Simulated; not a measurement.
Be3: results and run times by method

Be3 has 3 atoms, and is taken here as neutral and with spin multiplicity 5, which need not be its ground state. A run at the CCSD(T)/def2-TZVPP level (57 basis functions) took 0.50 s, on 4 threads of an Arm Neoverse V2, building on an earlier run.

Neighbour distances: Be–Be 2.01 Å. Single points, run with an electronic-structure code. Settings: unrestricted; no search from other starts; started from an earlier run. Hardware for each run: 4 threads of an Arm Neoverse V2.

Method   Basis                      Energy (hartree)  Correlation energy (hartree)  Wall time  Notes
LDA      def2-TZVP (57 functions)   −43.39209         –                             0.20 s
PBE      def2-TZVP (57 functions)   −43.92817         –                             0.30 s
r²SCAN   def2-TZVP (57 functions)   −43.99761         –                             0.80 s
B3LYP    def2-TZVP (57 functions)   −44.02438         –                             0.40 s
HSE06    def2-TZVP (57 functions)   −43.93691         –                             0.40 s
r²SCANh  def2-TZVP (57 functions)   −43.99530         –                             0.80 s
MP2      def2-TZVP (57 functions)   −43.88053         −0.15964                      0.15 s     no frozen orbitals
RPA@PBE  def2-TZVP (57 functions)   −44.08119         −0.37396                      0.40 s     no frozen orbitals
CCSD(T)  def2-TZVPP (57 functions)  −43.91861         −0.19772                      0.50 s     no frozen orbitals

No ratio to PBE/def2-TZVP is drawn for the higher levels, because of different settings or a start from an earlier run.

The CCSD(T)/def2-TZVPP run was launched with:
    dft run in.yaml --threads 4 --pin off --events-out ev --progress --plain --max-ram 3916MiB

Times are wall-clock times, each measured once on a shared host, where other jobs can slow it. The times of the program are those of a development build of December 2026. Results belong to these settings; their convergence is not shown here.
